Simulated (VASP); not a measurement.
# IrSe2: results and run times by method

The system is a crystal of composition IrSe2. A run at the r²SCAN+U level (3 atoms, 5×5×5 k mesh) needed 4.1 min in VASP, with 1 MPI rank on an AMD EPYC 7571.

Cell: 3 atoms, space group Fm-3m, edges of 4.415 Å, angles of 60°, 20.28 Å³ per atom. Single points with populations, computed with VASP 6.6.1. Settings: plane waves to 520 eV with PAW (Ir, Se); a 5×5×5 k mesh; spin-polarised.
- PBE+U (U = 6 eV on Ir): 75 s with 1 MPI rank on an Intel Xeon Platinum 8375C (Ice Lake); no gap, pressure −6.4 GPa, net moment 0.49 μB
- r²SCAN+U (U = 4 eV on Ir): 4.1 min with 1 MPI rank on an AMD EPYC 7571; no gap, pressure −7.4 GPa, net moment 0.49 μB

No ratio is drawn from the two times, since the runs differ in hardware and settings.

The r²SCAN+U run was launched with `mpirun -np 1 vasp_std > vasp.out`.

Each time is the wall time of a single run on a host shared with other jobs, which makes it rough. The results hold for the settings shown, and need not be converged.
